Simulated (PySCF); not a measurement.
CH5P2 at 3 levels of theory: results, times and hardware

CH5P2 (SMILES [PH-]CP) has 8 atoms, and is taken here with a charge of −1 and with spin multiplicity 1. A run at the MP2/6-31G* level (63 basis functions) finished in 0.82 s in PySCF, on 1 thread of an AMD EPYC 7R43 (Zen 3). Every run below took under ten seconds.

Neighbour distances: C–P 1.85 to 1.86 Å, P–H 1.37 to 1.39 Å, C–H 1.10 Å. NMR calculation with field gradients and a triplet excitation, run with PySCF 2.14.0 (with in-house routines). Settings: pcSseg-1 (90 functions); density fitting. PBE0 took 9.1 s on 1 thread of an Arm Neoverse N1. Result: mean C shielding 170.2 ppm, mean H shielding 29.90 ppm, HOMO–LUMO gap 3.76 eV.

Another geometry was used too. Neighbour distances: C–P 1.83 to 1.86 Å, P–H 1.37 to 1.39 Å, C–H 1.10 Å. The geometry need not be a minimum. Single points, computed with PySCF 2.14.0. Hardware for each run: 1 thread of an AMD EPYC 7R43 (Zen 3).

Method  Basis                    Energy (hartree)  Correlation energy (hartree)  HOMO–LUMO gap (eV)  Wall time  Notes
HF      6-31+G** (87 functions)  −722.18273        –                             6.29                1.9 s
MP2     6-31G* (63 functions)    −722.52870        −0.36782                      –                   0.82 s     density fitting; Cartesian functions

No cost ratio is given, since the runs differ in settings.

The MP2/6-31G* run was launched with:
    OMP_NUM_THREADS=1 python input.py

Times are wall-clock times, each measured once on a shared host, where other jobs can slow it. Results belong to these settings; their convergence is not shown here.
